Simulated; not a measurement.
The cost of calculations on Si48C47S

The system is a supercell of composition Si48C47S. A run at the HSE06 level (96 atoms, 1×1×1 shifted k mesh) finished in 5.8 min, on 8 threads of an Arm Neoverse V1.

Cell: 96 atoms, edges of 9.234, 10.663 and 10.076 Å, angles of 90°, 10.33 Å³ per atom. Single points with forces, populations and analysis of states, computed with an electronic-structure code. Settings: a 1×1×1 shifted k mesh; no spin polarisation; symmetry off. Each run used 8 threads of an Arm Neoverse V1.

Method  Basis        Gap (eV)  Largest force (eV/Å)  Wall time
r²SCAN  PAW, 500 eV  0.72      0.465                 60 s
HSE06   PAW, 420 eV  –         0.548                 5.8 min

No cost ratio is given, since the runs differ in settings. At one k point in this cell, the results of HSE06 may be off.

The HSE06 run was launched with:
    dft run in.yaml --threads 8 --pin off --max-ram 15200MiB --runs-dir r --events-out ev --progress --plain

Each time is the wall time of a single run on a host shared with other jobs, which makes it rough. The times of the program are those of a development build of December 2026. Gaps lie between the cell's highest filled and lowest empty level on the k mesh. The results hold for the settings shown, and need not be converged.
